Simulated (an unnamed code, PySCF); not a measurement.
What B97-D and PBE0 cost for C4H10OS

C4H10OS (SMILES CCCS(C)=O) has 16 atoms, and is taken here as neutral and with spin multiplicity 1. An NMR calculation at the PBE0/pcSseg-1 level (159 basis functions) took 24 s in PySCF, on 1 thread of an Arm Neoverse V1.

Neighbour distances: S–O 1.46 Å, C–S 1.85 to 1.86 Å, C–C 1.52 Å, C–H 1.08 to 1.09 Å. NMR calculations, computed with PySCF 2.14.0 (with in-house routines). Settings: density fitting.

Method  Basis                         Mean C shielding (ppm)  Mean H shielding (ppm)  HOMO–LUMO gap (eV)  Wall time  Hardware                   Notes
B97-D   aug-pcSseg-1 (253 functions)  142.1                   29.90                   4.77                51 s       1 thread, Arm Neoverse V2  also fields on a grid
PBE0    pcSseg-1 (159 functions)      149.1                   29.89                   7.42                24 s       1 thread, Arm Neoverse V1  also field gradients

No cost ratio is given, since the runs differ in hardware and settings.

Neighbour distances: S–O 1.46 Å, C–S 1.85 to 1.86 Å, C–C 1.52 Å, C–H 1.08 to 1.09 Å. Single point, run with the unnamed code. Settings: def2-SVP (138 functions); no search from other starts. r²SCAN-D4 result: energy −631.34769 hartree.

The r²SCAN-D4/def2-SVP run was launched with:
    dft run input.yaml --threads 4 --pin off --max-ram 7830MiB --events-out events.jsonl --progress --plain --runs-dir runs

Each time is the wall time of a single run on a shared host, where other jobs can slow it. The unnamed code was a development build of December 2026. The results hold for the settings shown, and need not be converged.
